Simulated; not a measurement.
# How long does CCSD(T) take for C3H2F?

C3H2F has 6 atoms, and is taken here as neutral and with spin multiplicity 2. A run at the CCSD(T)/def2-TZVPP level (152 basis functions) finished in 1.7 min, on 2 threads of an Arm Neoverse V1.

Neighbour distances: C–F 1.33 Å, C–C 1.37 Å, C–H 1.08 to 1.09 Å. Single points, computed with an electronic-structure code. Settings: def2-TZVPP (152 functions); unrestricted. Hardware for each run: 2 threads of an Arm Neoverse V1.

| Method | Energy (hartree) | Correlation energy (hartree) | Wall time | Notes |
| --- | --- | --- | --- | --- |
| PBE-D4 | −214.99972 | – | 2.6 s |  |
| r²SCAN-D4 | −215.13067 | – | 7.0 s |  |
| B3LYP-D4 | −215.24935 | – | 2.9 s |  |
| PBE0-D4 | −215.00237 | – | 3.9 s |  |
| ωB97M-V | −215.16825 | – | 12 s |  |
| CCSD(T) | −214.82839 | −0.72108 | 1.7 min | 4 frozen orbitals |

No ratio to PBE-D4 is drawn for the higher levels, because of different settings or searches for a lower state. ⟨S²⟩ of the unrestricted determinant reaches 0.98, against 0.75 for a pure spin state.

The CCSD(T) run was launched with `dft run in.yaml --threads 2 --pin off --events-out ev --progress --plain --max-ram 4352MiB`.

Times are wall-clock times, each measured once on a host shared with other jobs, which makes it rough. The program was a development build of December 2026, and later builds may differ in speed. Unless noted, its times include a search for a lower state from other starts. The results hold for the settings shown, and need not be converged.
